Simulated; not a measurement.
# Timings for CH4BO: HF and r²SCAN

CH4BO (SMILES [BH2-]1C=[O+]1.[H+]) has 7 atoms, and is taken here with a charge of +1 and with spin multiplicity 1. A run at the r²SCAN-D4/def2-SVP level (62 basis functions) needed 3.3 s, on 2 threads of an AMD EPYC (Zen 3). Every run below took under ten seconds.

Neighbour distances include: C–O 1.22 Å, B–O 1.58 Å, B–C 1.53 Å, C–H 1.08 Å. No bond of normal length joins CH3BO and H, which come within 7.23 Å. Single points, run with an electronic-structure code. Hardware for each run: 2 threads of an AMD EPYC (Zen 3).
- r²SCAN-D4 (def2-SVP, 62 functions; no search from other starts): 3.3 s; energy −139.82364 hartree
- HF (STO-3G, 19 functions): 0.73 s; energy −137.30071 hartree

No ratio is drawn from the two times, since the runs differ in settings.

The r²SCAN-D4/def2-SVP run was launched with `dft run input.yaml --threads 2 --pin off --max-ram 4350MiB --events-out events.jsonl --progress --plain --runs-dir runs`.

Times are wall-clock times, each measured once on a host shared with other jobs, which makes it rough. The program was a development build of December 2026, and later builds may differ in speed. Unless noted, its times include a search for a lower state from other starts. Results belong to these settings; their convergence is not shown here.
